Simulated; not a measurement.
# How long does CCSD(T) take for CHF2SeSi?

CHF2SeSi (SMILES F[Si]1(F)[CH][Se]1) has 6 atoms, and is taken here as neutral and with spin multiplicity 2. A run at the CCSD(T)/def2-SVP level (97 basis functions) needed 28 s, on 2 threads of an Intel Xeon Platinum 8259CL (Cascade Lake).

Neighbour distances include: Si–Se 2.25 Å, C–Se 1.96 Å, Si–F 1.61 Å, Si–C 1.74 Å. Single points, computed with an electronic-structure code. Settings: unrestricted. Hardware for each run: 2 threads of an Intel Xeon Platinum 8259CL (Cascade Lake).

| Method | Basis | Energy (hartree) | Correlation energy (hartree) | Dipole (D) | Wall time | Notes |
| --- | --- | --- | --- | --- | --- | --- |
| PBE0 | def2-TZVPD (226 functions) | −2928.99571 | – | 1.44 | 15 s | also forces |
| MP2 | def2-TZVPP (197 functions) | −2927.32063 | −1.01424 | – | 8.7 s | 17 frozen orbitals |
| CCSD(T) | def2-SVP (97 functions) | −2926.42979 | −0.84139 | – | 28 s | 17 frozen orbitals |

No ratio to PBE0/def2-TZVPD is drawn for MP2/def2-TZVPP or CCSD(T)/def2-SVP, since the runs differ in settings.

Another geometry was used too. Neighbour distances include: Si–Se 2.38 Å, C–Se 1.93 Å, Si–F 1.59 to 1.60 Å, Si–C 1.79 Å. Single point, run with an electronic-structure code. Settings: def2-SVP (97 functions); unrestricted; no search from other starts. r²SCAN-D4 took 3.6 s on 2 threads of an Intel Xeon Platinum 8259CL (Cascade Lake). Result: energy −2928.78607 hartree.

The CCSD(T)/def2-SVP run was launched with `dft run input.yaml --threads 2 --pin off --max-ram 4350MiB --events-out events.jsonl --progress --plain --runs-dir runs`.

Times are wall-clock times, each measured once on a host shared with other jobs, which makes it rough. The times of the program are those of a development build of December 2026. Unless noted, its times include a search for a lower state from other starts. The results hold for the settings shown, and need not be converged.
